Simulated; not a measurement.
# The cost of calculations on C2H5IOSi

C2H5IOSi (SMILES OC1(I)C[SiH2]1) has 10 atoms, and is taken here as neutral and with spin multiplicity 1. A run at the CCSD(T)/def2-TZVPP level (255 basis functions) needed 4.4 min, on 4 threads of an Arm Neoverse V1. Every run below took under five minutes.

Neighbour distances include: C–I 2.18 Å, Si–C 1.85 to 1.87 Å, C–O 1.37 Å, C–C 1.53 Å. Single points, computed with an electronic-structure code. Settings: core potential. Each run used 4 threads of an Arm Neoverse V1.

| Method | Basis | Energy (hartree) | Correlation energy (hartree) | HOMO–LUMO gap (eV) | Dipole (D) | Wall time | Notes |
| --- | --- | --- | --- | --- | --- | --- | --- |
| PBE-D4 | def2-TZVPP (255 functions) | −741.33090 | – | 3.72 | 2.19 | 2.8 s | also forces |
| r²SCAN-D4 | def2-TZVPP (255 functions) | −741.67328 | – | 4.12 | 2.33 | 6.0 s | also forces |
| B3LYP-D4 | def2-TZVPP (255 functions) | −741.79636 | – | 5.25 | 2.23 | 6.0 s | also forces |
| PBE0-D4 | def2-TZVPP (255 functions) | −741.38932 | – | 5.67 | – | 3.8 s |  |
| ωB97X-V | def2-TZVPP (255 functions) | −741.55765 | – | 9.96 | – | 9.5 s |  |
| B2PLYP | def2-TZVPP (255 functions) | −741.25236 | – | – | – | 7.0 s | 12 frozen orbitals |
| MP2 | def2-QZVPP (473 functions) | −740.54313 | −1.41889 | – | – | 26 s | 12 frozen orbitals |
| CCSD(T) | def2-TZVPP (255 functions) | −740.34497 | −1.23800 | – | – | 4.4 min | 12 frozen orbitals |

With matching settings and hardware, r²SCAN-D4/def2-TZVPP took about 2.1 times as long as PBE-D4/def2-TZVPP, and B3LYP-D4/def2-TZVPP about 2.1 times. No ratio to PBE-D4/def2-TZVPP is drawn for the other higher levels, since the runs differ in settings.

The CCSD(T)/def2-TZVPP run was launched with `dft run in.yaml --threads 4 --pin off --events-out ev --progress --plain --max-ram 10444MiB`.

Times are wall-clock times, each measured once on a host shared with other jobs, which makes it rough. The times of the program are those of a development build of December 2026. Unless noted, its times include a search for a lower state from other starts. The results hold for the settings shown, and need not be converged.
